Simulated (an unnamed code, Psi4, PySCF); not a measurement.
CH4N2O at 22 levels of theory: results, times and hardware

CH4N2O (SMILES NC(N)=O) has 8 atoms, and is taken here as neutral and with spin multiplicity 1. A run at the CCSD(T)/def2-TZVPP level (180 basis functions) finished in 29 s in the unnamed code, on 4 threads of an Arm Neoverse V1.

Neighbour distances: C–O 1.21 Å, C–N 1.38 Å, N–H 1.01 Å. Single points, run with the unnamed code. Each run used 4 threads of an Arm Neoverse V1.

Method     Basis                       Energy (hartree)  Correlation energy (hartree)  HOMO–LUMO gap (eV)  Dipole (D)  Wall time  Notes
LDA        def2-TZVPP (180 functions)  −223.58776        –                             5.80                –           0.60 s
revPBE-D4  def2-TZVPP (180 functions)  −225.32190        –                             5.67                –           0.95 s
B97M-V     def2-TZVPP (180 functions)  −225.32942        –                             6.36                –           3.3 s
r²SCAN-D4  def2-TZVPP (180 functions)  −225.25452        –                             6.80                3.80        2.4 s      also forces
HSE06-D4   def2-TZVPP (180 functions)  −225.11349        –                             7.40                –           1.4 s
LC-ωPBE    def2-TZVPP (180 functions)  −225.23574        –                             13.10               –           1.2 s
PBE0-D4    def2-TZVPP (180 functions)  −225.12474        –                             8.18                –           1.3 s
PBE-QIDH   def2-TZVPP (180 functions)  −225.08647        –                             –                   –           2.3 s      4 frozen orbitals
MP2        def2-QZVPP (348 functions)  −224.96784        −0.86624                      –                   –           8.0 s      4 frozen orbitals
RPA@PBE    def2-TZVPP (180 functions)  −225.29748        −1.25219                      –                   –           2.5 s      4 frozen orbitals
CCSD(T)    def2-TZVPP (180 functions)  −224.94517        −0.85400                      –                   –           29 s       4 frozen orbitals

At the same numerical settings on the same kind of machine, PBE-QIDH/def2-TZVPP took about 0.71 times as long as B97M-V/def2-TZVPP, RPA@PBE/def2-TZVPP about 0.77 times and CCSD(T)/def2-TZVPP about 8.9 times. A ratio under one can come from fewer iterations or a quieter host. No ratio to B97M-V/def2-TZVPP is drawn for MP2/def2-QZVPP, since the runs differ in settings.

Neighbour distances: C–O 1.21 Å, C–N 1.38 Å, N–H 1.01 Å. Single points, computed with PySCF 2.14.0.

Method     Basis                        Energy (hartree)  Correlation energy (hartree)  HOMO–LUMO gap (eV)  Dipole (D)  Hardware                   Notes
PBE        def2-SVPD (115 functions)    −224.87781        –                             5.63                3.79        1 thread, Arm Neoverse V1
r²SCAN     def2-SVPD (115 functions)    −225.00565        –                             6.68                3.87        1 thread, Arm Neoverse V1
PBE0       def2-SVPD (115 functions)    −224.88067        –                             8.05                3.89        1 thread, Arm Neoverse V1
B2PLYP     def2-SVPD (115 functions)    −224.92017        –                             –                   –           1 thread, Arm Neoverse V2  4 frozen orbitals
G₀W₀@PBE0  aug-cc-pVDZ (128 functions)  –                 –                             10.02               –           1 thread, Arm Neoverse N1
CCSD(T)    def2-SVPD (115 functions)    −224.56543        −0.72406                      –                   –           1 thread, Arm Neoverse V1  4 frozen orbitals

The GW gap is that between quasiparticle levels.

The geometry is the same as just above. Single points, computed with Psi4 1.11. Settings: def2-SVPD (115 functions).

Method  Energy (hartree)  Correlation energy (hartree)  HOMO–LUMO gap (eV)  Dipole (D)  Hardware                                       Notes
PBE     −224.87781        –                             5.63                3.79        1 thread, Intel Xeon 6975P-C (Granite Rapids)  also forces
r²SCAN  −225.00565        –                             6.68                3.87        1 thread, AMD EPYC 7R43 (Zen 3)                also forces
HF      −223.84137        –                             14.10               4.15        1 thread, Intel Xeon 6975P-C (Granite Rapids)  also forces
B3LYP   −225.13055        –                             7.44                3.88        1 thread, AMD EPYC 7R43 (Zen 3)                also forces
B2PLYP  −224.92016        –                             –                   –           1 thread, AMD EPYC 7R43 (Zen 3)                4 frozen orbitals; density fitting for correlation
MP2     −224.51966        −0.67829                      –                   –           1 thread, Intel Xeon 6975P-C (Granite Rapids)  4 frozen orbitals
MP3     −224.53255        −0.69118                      –                   –           1 thread, AMD EPYC 7R43 (Zen 3)                4 frozen orbitals
CCSD    −224.54099        −0.69961                      –                   –           1 thread, Intel Xeon 6975P-C (Granite Rapids)  4 frozen orbitals

MP2 gives 97 % of the correlation energy of CCSD.

Neighbour distances at the start: C–O 1.23 Å, C–N 1.39 Å, N–H 1.02 Å. Geometry optimisations, run with the unnamed code.

Method     Basis                       Energy (hartree)  Dipole (D)  Wall time  Hardware                                                Notes
PBE-D4     def2-SVP (76 functions)     −224.85563        3.65        4.6 s      2 threads, Intel Xeon Platinum 8259CL (Cascade Lake)
r²SCAN-D4  def2-TZVPP (180 functions)  −225.25463        3.80        9.5 s      4 threads, Intel Xeon Platinum 8488C (Sapphire Rapids)
B3LYP-D4   def2-TZVPP (180 functions)  −225.38185        3.83        10 s       4 threads, Intel Xeon Platinum 8488C (Sapphire Rapids)
B2PLYP     def2-TZVPP (180 functions)  −225.20503        –           57 s       4 threads, Arm Neoverse V2                              4 frozen orbitals

No ratio to PBE-D4/def2-SVP is drawn for r²SCAN-D4/def2-TZVPP, B3LYP-D4/def2-TZVPP or B2PLYP/def2-TZVPP, since the runs differ in hardware and settings.

The CCSD(T)/def2-TZVPP run was launched with:
    dft run in.yaml --threads 4 --pin off --events-out ev --progress --plain --max-ram 10444MiB

Times are wall-clock times, each measured once on a host shared with other jobs, which makes it rough. The unnamed code was a development build of December 2026, and later builds may differ in speed. Unless noted, its times include a search for a lower state from other starts. The results hold for the settings shown, and need not be converged.
